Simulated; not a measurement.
# RuNH2 at 9 levels of theory: results, times and hardware

RuNH2 has 4 atoms, and is taken here with a charge of +1 and with spin multiplicity 1. A run at the CCSDT(Q)/def2-SVP level (55 basis functions) needed 72 s, on one NVIDIA H100 GPU and 2 threads of an AMD EPYC 7R13 (Zen 3). Every run below took under five minutes.

Neighbour distances: Ru–N 1.87 Å, N–H 1.01 Å. Single points, run with an electronic-structure code. Settings: def2-SVP (55 functions); core potential.

| Method | Energy (hartree) | Correlation energy (hartree) | Wall time | Hardware | Notes |
| --- | --- | --- | --- | --- | --- |
| PBE | −150.38882 | – | 30 s | 1 thread, AMD EPYC 7R13 (Zen 3) | unrestricted |
| r²SCAN | −150.43205 | – | 77 s | 1 thread, AMD EPYC 7R13 (Zen 3) | unrestricted; also forces |
| HF | −149.38359 | – | 7.0 s | 1 thread, AMD EPYC 7R13 (Zen 3) | unrestricted |
| B3LYP | −150.46172 | – | 17 s | 1 thread, AMD EPYC 7R13 (Zen 3) | unrestricted |
| PBE0 | −150.34955 | – | 53 s | 1 thread, AMD EPYC 7R13 (Zen 3) | unrestricted; also forces |
| r²SCAN0 | −150.37533 | – | 75 s | 1 thread, AMD EPYC 7R13 (Zen 3) | unrestricted |
| B2PLYP | −150.15856 | – | 48 s | 1 thread, AMD EPYC 7R13 (Zen 3) | 5 frozen orbitals; unrestricted |
| RPA@PBE | −149.86899 | −0.56008 | 21 s | 1 thread, AMD EPYC 7R13 (Zen 3) | 5 frozen orbitals; unrestricted |
| CCSDT(Q) | −149.71632 | −0.39332 | 72 s | 1 × NVIDIA H100 + 2 threads, AMD EPYC 7R13 (Zen 3) | 5 frozen orbitals |

No ratio to PBE is drawn for the higher levels, because of different hardware or settings or searches for a lower state. ⟨S²⟩ of the unrestricted determinant reaches 1.83, against 0.00 for a pure spin state. The T1 diagnostic reaches 0.077, so coupled cluster is less dependable here than usual.

The CCSDT(Q) run was launched with `dft run in.yaml --threads 2 --pin off --events-out ev --progress --plain --max-ram 24576MiB --backend cuda --devices 0, --max-vram 18GiB`.

Each time is the wall time of a single run on a host shared with other jobs, which makes it rough. Other jobs may have used the GPU too. The times of the program are those of a development build of December 2026. Unless noted, its times include a search for a lower state from other starts. Results belong to these settings; their convergence is not shown here.
